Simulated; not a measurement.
# Timings for CrCl2: PBE, RPA@PBE and more

CrCl2 has 3 atoms, and is taken here as neutral and with spin multiplicity 3, which need not be its ground state. A run at the RPA@PBE/def2-TZVP level (119 basis functions) took 21 s, on 2 threads of an Intel Xeon 6975P-C (Granite Rapids), building on an earlier run.

Neighbour distances: Cr–Cl 2.15 Å. Single points, computed with an electronic-structure code. Settings: def2-TZVP (119 functions); unrestricted; no search from other starts; started from an earlier run. Hardware for each run: 2 threads of an Intel Xeon 6975P-C (Granite Rapids).

| Method | Energy (hartree) | Correlation energy (hartree) | Wall time | Notes |
| --- | --- | --- | --- | --- |
| BLYP-D4 | −1965.01072 | – | 13 s |  |
| PBE-D4 | −1964.35772 | – | 23 s |  |
| r²SCAN-D4 | −1964.88097 | – | 8.5 s |  |
| HF | −1962.42491 | – | 9.0 s |  |
| B3LYP-D4 | −1965.01535 | – | 23 s |  |
| HSE06-D4 | −1964.42030 | – | 9.0 s |  |
| ωB97M-V | −1964.83764 | – | 2.7 min |  |
| PBE-QIDH | −1964.10967 | – | 71 s | 15 frozen orbitals |
| MP2 | −1963.11666 | −0.69175 | 6.0 s | 15 frozen orbitals |
| RPA@PBE | −1963.51293 | −1.21322 | 21 s | 15 frozen orbitals |

No ratio to PBE-D4 is drawn for the higher levels, because of a start from an earlier run. ⟨S²⟩ of the unrestricted determinant reaches 3.01, against 2.00 for a pure spin state.

The RPA@PBE run was launched with `dft run in.yaml --threads 2 --pin off --events-out ev --progress --plain --max-ram 4352MiB`.

Times are wall-clock times, each measured once on a host shared with other jobs, which makes it rough. The times of the program are those of a development build of December 2026. Results belong to these settings; their convergence is not shown here.
